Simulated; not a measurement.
# What r²SCAN and ωB97 cost for CH5BGe

CH5BGe has 8 atoms, and is taken here with a charge of +1 and with spin multiplicity 2. A run at the ωB97/x2c-TZVPPall level (180 basis functions) needed 54 s, on 2 threads of an Arm Neoverse V1. Every run below took under a minute.

Neighbour distances include: Ge–C 2.38 Å, B–Ge 2.26 Å, B–C 1.43 Å, Ge–H 1.54 Å. Single points, run with an electronic-structure code. Settings: unrestricted. Hardware for each run: 2 threads of an Intel Xeon 6975P-C (Granite Rapids).

| Method | Basis | Energy (hartree) | Wall time | Notes |
| --- | --- | --- | --- | --- |
| r²SCAN-D4 | def2-SVP (85 functions) | −2142.22311 | 1.5 s | no search from other starts |
| HF | STO-3G (33 functions) | −2116.14775 | 0.14 s |  |

No cost ratio is given, since the runs differ in settings.

Another geometry was used too. Neighbour distances include: Ge–C 2.27 Å, B–Ge 1.96 Å, B–C 1.47 Å, Ge–H 1.53 to 1.54 Å. Single point, computed with an electronic-structure code. Settings: x2c-TZVPPall (180 functions); unrestricted. ωB97 took 54 s on 2 threads of an Arm Neoverse V1. Result: energy −2164.58774 hartree.

The ωB97/x2c-TZVPPall run was launched with `dft run in.yaml --threads 2 --pin off --events-out ev --progress --plain --max-ram 4352MiB`.

Each time is the wall time of a single run on a host shared with other jobs, which makes it rough. The program was a development build of December 2026, and later builds may differ in speed. Unless noted, its times include a search for a lower state from other starts. The results hold for the settings shown, and need not be converged.
